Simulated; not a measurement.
# What HF and r²SCAN cost for C2H5AlBBr

C2H5AlBBr (SMILES B1[CH+][CH-][AlH2-][Br+]1) has 10 atoms, and is taken here as neutral and with spin multiplicity 1. A run at the r²SCAN-D4/def2-SVP level (117 basis functions) finished in 3.3 s, on 2 threads of an Arm Neoverse V1. Every run below took under ten seconds.

Neighbour distances include: Al–Br 2.55 Å, B–Br 1.91 Å, Al–C 2.02 Å, C–C 1.36 Å. Single points, run with an electronic-structure code. Hardware for each run: 2 threads of an Arm Neoverse V1.

| Method | Basis | Energy (hartree) | Wall time | Notes |
| --- | --- | --- | --- | --- |
| r²SCAN-D4 | def2-SVP (117 functions) | −2920.08974 | 3.3 s | no search from other starts |
| HF | STO-3G (47 functions) | −2885.80388 | 0.31 s |  |

No ratio is drawn from the two times, since the runs differ in settings.

The r²SCAN-D4/def2-SVP run was launched with `dft run input.yaml --threads 2 --pin off --max-ram 4350MiB --events-out events.jsonl --progress --plain --runs-dir runs`.

Times are wall-clock times, each measured once on a host shared with other jobs, which makes it rough. The program was a development build of December 2026, and later builds may differ in speed. Unless noted, its times include a search for a lower state from other starts. Results belong to these settings; their convergence is not shown here.
